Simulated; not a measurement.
# Timings for C2H10SSi2: r²SCAN, CCSD(T) and more

C2H10SSi2 (SMILES C[SiH](C)S[SiH3]) has 15 atoms, and is taken here as neutral and with spin multiplicity 1. A run at the CCSD(T)/def2-SVP level (132 basis functions) took 12 s, on 4 threads of an Arm Neoverse V1. Every run below took under a minute.

Neighbour distances: Si–S 2.16 to 2.18 Å, Si–C 1.88 to 1.89 Å, Si–H 1.50 to 1.51 Å, C–H 1.11 Å. Single points, computed with an electronic-structure code. Each one ran with 4 threads of an Arm Neoverse V1.

| Method | Basis | Energy (hartree) | Correlation energy (hartree) | Wall time | Notes |
| --- | --- | --- | --- | --- | --- |
| MP2 | def2-TZVPP (328 functions) | −1057.88481 | −0.78961 | 7.8 s | 17 frozen orbitals |
| CCSD(T) | def2-SVP (132 functions) | −1057.38672 | −0.72486 | 12 s | 17 frozen orbitals |

No cost ratio is given, since the runs differ in settings.

Another geometry was used too. Neighbour distances: Si–S 2.14 to 2.17 Å, Si–C 1.90 Å, Si–H 1.45 to 1.46 Å, C–H 1.09 Å. Single point, computed with an electronic-structure code. Settings: def2-SVP (132 functions); no search from other starts. r²SCAN-D4 took 1.9 s on 4 threads of an Arm Neoverse V1. Result: energy −1058.97714 hartree.

The CCSD(T)/def2-SVP run was launched with `dft run input.yaml --threads 4 --pin off --max-ram 7830MiB --events-out events.jsonl --progress --plain --runs-dir runs`.

Each time is the wall time of a single run on a shared host, where other jobs can slow it. The program was a development build of December 2026, and later builds may differ in speed. Unless noted, its times include a search for a lower state from other starts. Results belong to these settings; their convergence is not shown here.
